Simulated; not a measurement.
# The cost of calculations on CH4BrSi

CH4BrSi (SMILES Br.C[Si]) has 7 atoms, and is taken here as neutral and with spin multiplicity 2. A run at the r²SCAN-D4/def2-SVP level (84 basis functions) needed 4.5 s, on 2 threads of an Arm Neoverse V1. Every run below took under ten seconds.

Neighbour distances: Si–C 1.96 Å, Br–H 1.42 Å, C–H 1.09 Å. No bond of normal length joins CH3Si and HBr, which come within 2.15 Å. Single points, run with an electronic-structure code. Settings: unrestricted. Each run used 2 threads of an Arm Neoverse V1.
- r²SCAN-D4 (def2-SVP, 84 functions; no search from other starts): 4.5 s; energy −2903.56962 hartree
- HF (STO-3G, 36 functions): 0.73 s; energy −2869.88528 hartree

No ratio is drawn from the two times, since the runs differ in settings.

The r²SCAN-D4/def2-SVP run was launched with `dft run input.yaml --threads 2 --pin off --max-ram 4350MiB --events-out events.jsonl --progress --plain --runs-dir runs`.

Each time is the wall time of a single run on a host shared with other jobs, which makes it rough. The program was a development build of December 2026, and later builds may differ in speed. Unless noted, its times include a search for a lower state from other starts. Results belong to these settings; their convergence is not shown here.
